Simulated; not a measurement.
# The cost of calculations on C3H5Cl2

C3H5Cl2 (SMILES Cl.[CH2][C][CH2].[Cl]) has 10 atoms, and is taken here as neutral and with spin multiplicity 2. A run at the r²SCAN-D4/def2-SVP level (103 basis functions) needed 5.4 s, on 2 threads of an Intel Xeon at 2.5 GHz (Skylake/Cascade Lake). Every run below took under ten seconds.

Neighbour distances: C–C 1.27 to 1.31 Å, Cl–H 1.30 Å, C–H 1.07 to 1.14 Å. No bond of normal length joins C3H4, HCl and Cl, which come within 1.82 Å. Single points, run with an electronic-structure code. Settings: unrestricted. Each one ran with 2 threads of an Intel Xeon at 2.5 GHz (Skylake/Cascade Lake).
- r²SCAN-D4 (def2-SVP, 103 functions; no search from other starts): 5.4 s; energy −1037.09650 hartree
- HF (STO-3G, 38 functions): 2.4 s; energy −1024.09027 hartree

No ratio is drawn from the two times, since the runs differ in settings. ⟨S²⟩ of the unrestricted determinant reaches 1.29, against 0.75 for a pure spin state.

The r²SCAN-D4/def2-SVP run was launched with `dft run input.yaml --threads 2 --pin off --max-ram 4350MiB --events-out events.jsonl --progress --plain --runs-dir runs`.

Each time is the wall time of a single run on a shared host, where other jobs can slow it. The program was a development build of December 2026, and later builds may differ in speed. Unless noted, its times include a search for a lower state from other starts. Results belong to these settings; their convergence is not shown here.
